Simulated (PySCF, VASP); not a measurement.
# The cost of calculations on C2H4O2

The system is C2H4O2 in a periodic box. A run at the G₀W₀@PBE0 level (8 atoms, 1×1×1 k mesh) needed 22 s in PySCF, on 2 threads of an Intel Xeon at 2.7 GHz, building on an earlier run.

Cell: 8 atoms, edges of 12.000, 13.000 and 11.000 Å, angles of 90°. Single points, computed with PySCF 2.14.0. Settings: Gaussian basis def2-svp (all-electron); a 1×1×1 k mesh; no spin polarisation; integrals read from an earlier run. Each one ran with 2 threads of an Intel Xeon at 2.7 GHz.

| Method | Gap (eV) | Correlation energy (eV/atom) | Wall time | Notes |
| --- | --- | --- | --- | --- |
| RPA@PBE | – | −3.315 | 28 s | 4 frozen bands; time includes a second solve with a finite-size correction |
| G₀W₀@PBE0 | 13.33 | – | 22 s | 4 frozen bands |

No cost ratio is given, because of a start from an earlier run. The 13.33 eV of G₀W₀@PBE0 is a quasiparticle gap; its starting point has 8.45 eV.

Another structure of this composition: 8 atoms, edges of 13.000, 12.000 and 12.000 Å, angles of 90°. Single points with forces and stress, computed with VASP 6.6.1. Settings: plane waves to 520 eV with PAW (C, H, O); a 1×1×1 k mesh; no spin polarisation. Each run used 1 MPI rank on an Intel Xeon 6975P-C (Granite Rapids).

| Method | Gap (eV) | Largest force (eV/Å) |
| --- | --- | --- |
| PBE | 4.22 | 0.839 |
| r²SCAN0-D4 | 6.31 | 0.330 |

The gap is 2.09 eV wider with r²SCAN0-D4 than with PBE.

The G₀W₀@PBE0 run was launched with `OMP_NUM_THREADS=2 python -u run.py > log`.

Times are wall-clock times, each measured once on a host shared with other jobs, which makes it rough. Gaps lie between the cell's highest filled and lowest empty level on the k mesh. The results hold for the settings shown, and need not be converged.
